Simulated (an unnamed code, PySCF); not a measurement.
# Timings for C5H6Cl: r²SCAN, PBE0 and more

C5H6Cl (SMILES [CH+]1[CH-]CC2[Cl+]C12) has 12 atoms, and is taken here with a charge of +1 and with spin multiplicity 1.

Neighbour distances: C–Cl 1.83 to 1.96 Å, C–C 1.34 to 1.51 Å, C–H 1.07 to 1.10 Å. Single points, computed with the unnamed code. Hardware for each run: 2 threads of an Intel Xeon at 2.7 GHz.
- r²SCAN-D4 (def2-SVP, 118 functions; no search from other starts): 2.9 s; energy −653.56721 hartree
- HF (STO-3G, 40 functions): 0.38 s; energy −644.81428 hartree

No ratio is drawn from the two times, since the runs differ in settings.

Neighbour distances: C–Cl 1.83 to 1.96 Å, C–C 1.34 to 1.51 Å, C–H 1.07 to 1.10 Å. TDDFT calculation with polarisability, run with PySCF 2.14.0 (with in-house routines). Settings: 6-311+G(2d,p) (206 functions); density fitting; PBE0 (6 singlets; Tamm–Dancoff). Result: lowest singlet excitation 5.09 eV, HOMO–LUMO gap 5.60 eV.

The r²SCAN-D4/def2-SVP run was launched with `dft run input.yaml --threads 2 --pin off --max-ram 4350MiB --events-out events.jsonl --progress --plain --runs-dir runs`.

Each time is the wall time of a single run on a shared host, where other jobs can slow it. The times of the unnamed code are those of a development build of December 2026. Unless noted, its times include a search for a lower state from other starts. Results belong to these settings; their convergence is not shown here.
